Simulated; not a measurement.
# The cost of calculations on LiSi47C47

The system is a supercell of composition LiSi47C47 with a charge of −2 per cell. A run at the HSE06 level (95 atoms, 1×1×1 shifted k mesh) finished in 3.9 min, on 8 threads of an Intel Xeon Platinum 8488C (Sapphire Rapids), building on an earlier run. Every run below took under five minutes.

Cell: 95 atoms, edges of 10.718, 10.718 and 10.129 Å, angles of 90°, 90° and 120°, 10.61 Å³ per atom. Single points with forces, run with an electronic-structure code. Settings: spin-polarised; total moment held. Each run used 8 threads of an Intel Xeon Platinum 8488C (Sapphire Rapids).

| Method | Basis | k mesh | Gap (eV) | Largest force (eV/Å) | Net moment (μB) | Wall time | Notes |
| --- | --- | --- | --- | --- | --- | --- | --- |
| PBE | PAW (an earlier set), 420 eV | 2×2×2 shifted | 0.51 | 0.048 | 1.00 | 59 s | started from an earlier run; also populations, field gradients and analysis of states |
| r²SCAN | PAW (an earlier set), 500 eV | 1×1×1 shifted | 1.01 | 0.201 | 1.00 | 28 s |  |
| HSE06 | PAW (an earlier set), 420 eV | 1×1×1 shifted | – | 0.298 | – | 3.9 min | started from an earlier run; also populations, field gradients and analysis of states |

No ratio to PBE is drawn for r²SCAN or HSE06, since the runs differ in settings. At one k point in this cell, the results of HSE06 may be off.

The HSE06 run was launched with `dft run input.yaml --threads 8 --pin off --max-ram 19783MiB --backend cpu --events-out ev --progress --plain --runs-dir out`.

Each time is the wall time of a single run on a host shared with other jobs, which makes it rough. The program was a development build of December 2026, and later builds may differ in speed. With spin, its times can include a search for a lower state. Gaps lie between the cell's highest filled and lowest empty level on the k mesh. The results hold for the settings shown, and need not be converged.
